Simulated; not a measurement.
# C8H6BF3Se at 2 levels of theory: results, times and hardware

C8H6BF3Se (SMILES FC1=CC=CB2C=CC1C(F)(F)[Se]2) has 19 atoms, and is taken here as neutral and with spin multiplicity 1. A run at the r²SCAN-D4/def2-SVP level (230 basis functions) took 1.6 s, on 8 threads of an Intel Xeon 6975P-C (Granite Rapids). Every run below took under ten seconds.

Neighbour distances include: C–Se 1.99 Å, B–Se 1.94 Å, C–F 1.35 to 1.36 Å, C–C 1.33 to 1.54 Å. Single points, computed with an electronic-structure code. Each one ran with 8 threads of an Intel Xeon 6975P-C (Granite Rapids).
- r²SCAN-D4 (def2-SVP, 230 functions; no search from other starts): 1.6 s; energy −3033.25368 hartree, HOMO–LUMO gap 3.18 eV
- HF (STO-3G, 84 functions): 0.32 s; energy −2994.72242 hartree

No ratio is drawn from the two times, since the runs differ in settings.

The r²SCAN-D4/def2-SVP run was launched with `dft run input.yaml --threads 8 --pin off --max-ram 13920MiB --events-out events.jsonl --progress --plain --runs-dir runs`.

Each time is the wall time of a single run on a shared host, where other jobs can slow it. The times of the program are those of a development build of December 2026. Unless noted, its times include a search for a lower state from other starts. The results hold for the settings shown, and need not be converged.
